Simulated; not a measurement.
How long does r²SCAN take for Cr2SeS?

The system is a crystal of composition Cr2SeS. A run at the r²SCAN level (4 atoms, 12×12×8 k mesh) needed 51 s, on 1 thread of an Arm Neoverse V1. Every run below took under a minute.

Cell: 4 atoms, space group P-6m2, edges of 3.659, 3.659 and 6.052 Å, angles of 90°, 90° and 120°, 17.54 Å³ per atom. Single points with forces and stress, computed with an electronic-structure code. Settings: a 12×12×8 k mesh; no spin polarisation. Each one ran with 1 thread of an Arm Neoverse V1.

Method  Basis        Gap (eV)  Pressure (GPa)  Largest force (eV/Å)  Wall time
PBE     PAW, 420 eV  none      −19.9           0.698                 18 s
r²SCAN  PAW, 500 eV  none      −20.2           0.753                 51 s

No ratio is drawn from the two times, since the runs differ in settings. The forces show that the atoms are well away from equilibrium.

The r²SCAN run was launched with:
    dft run input.yaml --threads 1 --pin off --max-ram 2560MiB --backend cpu --events-out ev --progress --plain --runs-dir out

Each time is the wall time of a single run on a host shared with other jobs, which makes it rough. The program was a development build of December 2026, and later builds may differ in speed. The results hold for the settings shown, and need not be converged.
